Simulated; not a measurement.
# How long does CCSD(T) take for CH2LiO?

CH2LiO has 5 atoms, and is taken here with a charge of +1 and with spin multiplicity 1. A run at the CCSD(T)/def2-TZVPP level (109 basis functions) finished in 4.0 s, on 2 threads of an Arm Neoverse V2. Every run below took under ten seconds.

Neighbour distances: C–O 1.35 Å, Li–C 1.98 Å, O–H 0.98 to 0.99 Å. Single points, run with an electronic-structure code. Settings: def2-TZVPP (109 functions). Each one ran with 2 threads of an Arm Neoverse V2.

| Method | Energy (hartree) | Correlation energy (hartree) | HOMO–LUMO gap (eV) | Wall time | Notes |
| --- | --- | --- | --- | --- | --- |
| PBE-D4 | −121.50950 | – | – | 0.65 s |  |
| r²SCAN-D4 | −121.59353 | – | – | 1.5 s |  |
| B3LYP-D4 | −121.67726 | – | – | 0.80 s |  |
| PBE0-D4 | −121.51490 | – | 3.05 | 0.70 s |  |
| ωB97M-V | −121.62168 | – | – | 4.1 s |  |
| CCSD(T) | −121.43693 | −0.44401 | – | 4.0 s | 2 frozen orbitals |

At the same numerical settings on the same kind of machine, ωB97M-V took about 2.7 times as long as r²SCAN-D4, and CCSD(T) about 2.6 times. No ratio to r²SCAN-D4 is drawn for B3LYP-D4 or PBE0-D4, because of a very short run.

The CCSD(T) run was launched with `dft run in.yaml --threads 2 --pin off --events-out ev --progress --plain --max-ram 4352MiB`.

Each time is the wall time of a single run on a shared host, where other jobs can slow it. The times of the program are those of a development build of December 2026. Unless noted, its times include a search for a lower state from other starts. Results belong to these settings; their convergence is not shown here.
